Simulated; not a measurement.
What LDA and CCSD(T) cost for C2H3F2GeN

C2H3F2GeN (SMILES [CH3][Ge]([F])([F])[C]#N) has 9 atoms, and is taken here as neutral and with spin multiplicity 1. A run at the CCSD(T)/def2-TZVPP level (245 basis functions) took 5.5 min, on 4 threads of an Arm Neoverse V1.

Neighbour distances: Ge–F 1.72 Å, Ge–C 1.91 to 1.92 Å, C–N 1.15 Å, C–H 1.09 Å. Single points, run with an electronic-structure code. Hardware for each run: 4 threads of an Arm Neoverse V1.

Method     Basis                       Energy (hartree)  Correlation energy (hartree)  HOMO–LUMO gap (eV)  Dipole (D)  Wall time  Notes
LDA        def2-TZVPP (245 functions)  −2404.08545       –                             6.53                –           1.3 s
revPBE-D4  def2-TZVPP (245 functions)  −2409.43069       –                             6.73                –           2.0 s
B97M-V     def2-TZVPP (245 functions)  −2409.21547       –                             7.45                –           8.0 s
r²SCAN-D4  def2-TZVPP (245 functions)  −2409.51713       –                             7.29                4.22        4.6 s      also forces
HSE06-D4   def2-TZVPP (245 functions)  −2409.05838       –                             8.47                –           3.7 s
PBE0-D4    def2-TZVPP (245 functions)  −2409.07307       –                             9.26                –           3.4 s
ωB97X-V    def2-TZVPP (245 functions)  −2409.38543       –                             13.94               –           8.5 s
B2PLYP     def2-TZVPP (245 functions)  −2409.10972       –                             –                   –           6.5 s      14 frozen orbitals
MP2        def2-QZVPP (464 functions)  −2408.06824       −1.59657                      –                   –           28 s       14 frozen orbitals
RPA@PBE    def2-TZVPP (245 functions)  −2408.23461       −1.90517                      –                   –           6.5 s      14 frozen orbitals
CCSD(T)    def2-TZVPP (245 functions)  −2407.72451       −1.30987                      –                   –           5.5 min    14 frozen orbitals

On like hardware and at like settings, B2PLYP/def2-TZVPP took about 5.0 times as long as LDA/def2-TZVPP, RPA@PBE/def2-TZVPP about 5.0 times and CCSD(T)/def2-TZVPP about 250 times. No ratio to LDA/def2-TZVPP is drawn for r²SCAN-D4/def2-TZVPP or MP2/def2-QZVPP, since the runs differ in settings.

The CCSD(T)/def2-TZVPP run was launched with:
    dft run in.yaml --threads 4 --pin off --events-out ev --progress --plain --max-ram 10444MiB

Each time is the wall time of a single run on a shared host, where other jobs can slow it. The times of the program are those of a development build of December 2026. Unless noted, its times include a search for a lower state from other starts. Results belong to these settings; their convergence is not shown here.
